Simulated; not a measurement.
# LaGaAs2: results and run times by method

The system is a crystal of composition LaGaAs2. A run at the r²SCAN level (4 atoms, 8×8×8 k mesh) finished in 18 s, on 2 threads of an Arm Neoverse V2.

Cell: 4 atoms, space group R-3m, edges of 6.853 Å, angles of 35.4°, 24.10 Å³ per atom. Single points with forces, stress and bands on a path, run with an electronic-structure code. Settings: an 8×8×8 k mesh; no spin polarisation. Each run used 2 threads of an Arm Neoverse V2.
- PBE (plane waves to 420 eV with PAW): 7.7 s; no gap, pressure 1.1 GPa, largest force 0.066 eV/Å
- r²SCAN (plane waves to 500 eV with PAW): 18 s; no gap, pressure 0.0 GPa, largest force 0.017 eV/Å

No cost ratio is given, since the runs differ in settings.

Starting cell: 4 atoms, space group R-3m, edges of 6.822 Å, angles of 36°, 24.51 Å³ per atom. Relaxation of cell and atoms, run with an electronic-structure code. Settings: plane waves to 500 eV with PAW; a 6×6×6 k mesh; no spin polarisation. r²SCAN took 32 s on 2 threads of an Arm Neoverse V2. Result: relaxed volume 24.10 Å³/atom, no gap.

The r²SCAN (single point) run was launched with `dft run input.yaml --threads 2 --pin off --max-ram 2211MiB --backend cpu --events-out ev --progress --plain --runs-dir out`.

Times are wall-clock times, each measured once on a host shared with other jobs, which makes it rough. The times of the program are those of a development build of December 2026. The results hold for the settings shown, and need not be converged.
